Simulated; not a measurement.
# The cost of calculations on C3H11BNP

C3H11BNP (SMILES CCCB(N)P) has 17 atoms, and is taken here as neutral and with spin multiplicity 3, which need not be its ground state. A run at the PBE0/def2-SVPD level (212 basis functions) finished in 17 s, on 4 threads of an Arm Neoverse V1. Every run below took under a minute.

Neighbour distances include: B–P 1.95 Å, C–C 1.53 to 1.54 Å, B–N 1.40 Å, B–C 1.59 Å. Single point, run with an electronic-structure code. Settings: def2-SVPD (212 functions); unrestricted. PBE0 took 17 s on 4 threads of an Arm Neoverse V1. Result: energy −541.15263 hartree.

Another geometry was used too. Neighbour distances include: B–P 1.92 Å, C–C 1.52 to 1.53 Å, B–N 1.38 Å, B–C 1.59 Å. Single point, run with an electronic-structure code. Settings: def2-SVP (143 functions); unrestricted; no search from other starts. r²SCAN-D4 took 4.8 s on 4 threads of an Arm Neoverse V1. Result: energy −541.34953 hartree.

The PBE0/def2-SVPD run was launched with `dft run input.yaml --threads 4 --pin off --max-ram 7830MiB --events-out events.jsonl --progress --plain --runs-dir runs`.

Each time is the wall time of a single run on a shared host, where other jobs can slow it. The program was a development build of December 2026, and later builds may differ in speed. Unless noted, its times include a search for a lower state from other starts. Results belong to these settings; their convergence is not shown here.
